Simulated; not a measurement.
# CH3BOSi: results and run times by method

CH3BOSi has 7 atoms, and is taken here as neutral and with spin multiplicity 1. A run at the CCSD(T)/def2-TZVPP level (177 basis functions) needed 35 s, on 2 threads of an Arm Neoverse V1.

Neighbour distances include: Si–C 1.86 Å, B–Si 1.97 Å, C–O 1.23 Å, C–H 1.10 Å. Single points, run with an electronic-structure code. Settings: def2-TZVPP (177 functions). Each one ran with 2 threads of an Arm Neoverse V1.

| Method | Energy (hartree) | Correlation energy (hartree) | HOMO–LUMO gap (eV) | Wall time | Notes |
| --- | --- | --- | --- | --- | --- |
| PBE-D4 | −429.11633 | – | – | 2.0 s |  |
| r²SCAN-D4 | −429.32035 | – | – | 3.8 s |  |
| B3LYP-D4 | −429.46187 | – | – | 2.8 s |  |
| PBE0-D4 | −429.13893 | – | 4.23 | 2.9 s |  |
| ωB97M-V | −429.35186 | – | – | 8.5 s |  |
| CCSD(T) | −428.68887 | −0.65230 | – | 35 s | 8 frozen orbitals |

With matching settings and hardware, r²SCAN-D4 took about 1.9 times as long as PBE-D4, ωB97M-V about 4.2 times and CCSD(T) about 17 times.

The CCSD(T) run was launched with `dft run in.yaml --threads 2 --pin off --events-out ev --progress --plain --max-ram 4352MiB`.

Times are wall-clock times, each measured once on a host shared with other jobs, which makes it rough. The program was a development build of December 2026, and later builds may differ in speed. Unless noted, its times include a search for a lower state from other starts. The results hold for the settings shown, and need not be converged.
